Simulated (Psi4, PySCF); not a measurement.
# Timings for H2Te2: PBE, CCSDT and more

H2Te2 has 4 atoms, and is taken here as neutral and with spin multiplicity 3, which need not be its ground state. A run at the CCSDT/STO-6G level (56 basis functions) took 12 s in PySCF, on 1 thread of an Intel Xeon Platinum 8375C (Ice Lake).

Neighbour distances: Te–Te 2.69 Å, Te–H 1.65 Å. Single points, run with PySCF 2.14.0. Settings: STO-6G (56 functions); unrestricted. Each run used 1 thread of an Intel Xeon Platinum 8375C (Ice Lake).

| Method | Energy (hartree) | Correlation energy (hartree) | Dipole (D) | Wall time | Notes |
| --- | --- | --- | --- | --- | --- |
| PBE | −13165.86155 | – | 1.25 | 30 s |  |
| r²SCAN | −13167.42727 | – | 1.20 | 30 s |  |
| B3LYP | −13167.04897 | – | 1.15 | 17 s |  |
| M06-2X | −13167.54038 | – | 1.20 | 25 s |  |
| PBE0 | −13166.46246 | – | 1.27 | 17 s |  |
| B2PLYP | −13165.93880 | – | – | 20 s | 36 frozen orbitals |
| MP2 | −13162.52182 | −0.03373 | – | 7.5 s | 36 frozen orbitals |
| CISD | −13162.54030 | −0.05221 | – | 7.8 s | 36 frozen orbitals |
| CCSD(T) | −13162.54285 | −0.05476 | – | 7.8 s | 36 frozen orbitals |
| CCSDT | −13162.54321 | −0.05512 | – | 12 s | 36 frozen orbitals |

With matching settings and hardware, CISD took about 0.26 times as long as PBE, CCSD(T) about 0.26 times and CCSDT about 0.39 times. A ratio under one can come from fewer iterations or a quieter host. CCSDT lies 0.36 millihartree below CCSD(T).

The geometry is the same as above. Single points, computed with Psi4 1.11. Settings: unrestricted; core potential.

| Method | Basis | Energy (hartree) | Correlation energy (hartree) | Dipole (D) | Notes |
| --- | --- | --- | --- | --- | --- |
| ωB97M-V | def2-SVPD (86 functions) | −537.07014 | – | 0.18 |  |
| PBE0-2 | def2-TZVPD (136 functions) | −536.64960 | – | – | 8 frozen orbitals; density fitting for correlation |
| CCSD | def2-SVPD (86 functions) | −535.33839 | −0.28320 | – | 8 frozen orbitals |

No ratio to ωB97M-V/def2-SVPD is drawn for PBE0-2/def2-TZVPD or CCSD/def2-SVPD, since the runs differ in hardware and settings.

The CCSDT/STO-6G run was launched with `OMP_NUM_THREADS=1 python job.py`.

Each time is the wall time of a single run on a host shared with other jobs, which makes it rough. The results hold for the settings shown, and need not be converged.
